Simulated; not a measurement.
Timings for K6ZnS4: PBE and r²SCAN

The system is a periodic cell of composition K6ZnS4. A run at the r²SCAN level (22 atoms, 4×4×4 k mesh) took 2.2 min, on 1 thread of an Intel Xeon Platinum 8488C (Sapphire Rapids).

Cell: 22 atoms, space group P6_3mc, edges of 9.793, 9.793 and 7.635 Å, angles of 90°, 90° and 120°, 28.82 Å³ per atom. Single points with forces, stress, populations and field gradients, computed with an electronic-structure code. Settings: a 4×4×4 k mesh; no spin polarisation. Each one ran with 1 thread of an Intel Xeon Platinum 8488C (Sapphire Rapids).

Method  Basis        Gap (eV)  Pressure (GPa)  Largest force (eV/Å)  Wall time
PBE     PAW, 420 eV  2.04      0.7             0.112                 78 s
r²SCAN  PAW, 500 eV  2.39      0.0             0.014                 2.2 min

No ratio is drawn from the two times, since the runs differ in settings.

The r²SCAN run was launched with:
    dft run input.yaml --threads 1 --pin off --max-ram 2560MiB --backend cpu --events-out ev --progress --plain --runs-dir out

Each time is the wall time of a single run on a shared host, where other jobs can slow it. The program was a development build of December 2026, and later builds may differ in speed. Gaps are read on the k mesh, which can miss the band edges. Results belong to these settings; their convergence is not shown here.
